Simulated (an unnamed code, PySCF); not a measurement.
# The cost of calculations on C4H3Cl3

C4H3Cl3 (SMILES CC#CC(Cl)(Cl)Cl) has 10 atoms, and is taken here as neutral and with spin multiplicity 1. A run at the CCSD(T)/def2-SVP level (125 basis functions) needed 26 s in the unnamed code, on 2 threads of an Arm Neoverse V1.

Neighbour distances: C–Cl 1.81 Å, C–C 1.21 to 1.45 Å, C–H 1.10 Å. Single points, run with the unnamed code. Each one ran with 2 threads of an Arm Neoverse V1.

| Method | Basis | Energy (hartree) | Correlation energy (hartree) | Wall time | Notes |
| --- | --- | --- | --- | --- | --- |
| MP2 | def2-TZVPP (292 functions) | −1532.92604 | −1.20923 | 13 s | 19 frozen orbitals |
| CCSD(T) | def2-SVP (125 functions) | −1532.09189 | −1.02377 | 26 s | 19 frozen orbitals |

No cost ratio is given, since the runs differ in settings.

Another geometry was used too. Neighbour distances: C–Cl 1.78 to 1.80 Å, C–C 1.21 to 1.45 Å, C–H 1.10 to 1.11 Å. The geometry need not be a minimum. NMR calculation, computed with PySCF 2.14.0 (with in-house routines). Settings: pcSseg-1 (155 functions); density fitting; PBE0. Result: mean C shielding 111.2 ppm, mean H shielding 28.96 ppm, HOMO–LUMO gap 7.21 eV.

Another geometry was used too. Neighbour distances: C–Cl 1.79 Å, C–C 1.20 to 1.44 Å, C–H 1.09 Å. Single point, computed with the unnamed code. Settings: def2-SVP (125 functions); no search from other starts. r²SCAN-D4 took 2.5 s on 2 threads of an Arm Neoverse V1. Result: energy −1534.02161 hartree.

The CCSD(T)/def2-SVP run was launched with `dft run input.yaml --threads 2 --pin off --max-ram 4350MiB --events-out events.jsonl --progress --plain --runs-dir runs`.

Each time is the wall time of a single run on a shared host, where other jobs can slow it. The unnamed code was a development build of December 2026, and later builds may differ in speed. Unless noted, its times include a search for a lower state from other starts. The results hold for the settings shown, and need not be converged.
